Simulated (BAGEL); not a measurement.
# C2H3ClNSi at 3 levels of theory: results, times and hardware

C2H3ClNSi has 8 atoms, and is taken here with a charge of +1 and with spin multiplicity 1. A run at the B3LYP/def2-SVP level (93 basis functions) needed 15 s in BAGEL, on 1 thread of an Arm Neoverse V2. Every run below took under a minute.

Neighbour distances include: C–Cl 1.79 Å, Si–C 1.83 to 1.90 Å, C–N 1.15 Å, Si–H 1.45 Å. Single points, computed with BAGEL 1.2.2. Settings: def2-SVP (93 functions); density fitting with qzvpp-jkfit. Each run used 1 thread of an Arm Neoverse V2.
- HF: 2.7 s; energy −879.66805 hartree, HOMO–LUMO gap 9.32 eV
- B3LYP: 15 s; energy −881.77150 hartree, HOMO–LUMO gap 2.25 eV
- PBE0: 12 s; energy −881.30448 hartree, HOMO–LUMO gap 2.78 eV

No ratio to HF is drawn for B3LYP or PBE0, because of a very short run.

The B3LYP run was launched with `BAGEL_NUM_THREADS=1 BAGEL calc.json > calc.out`.

Each time is the wall time of a single run on a host shared with other jobs, which makes it rough. Results belong to these settings; their convergence is not shown here.
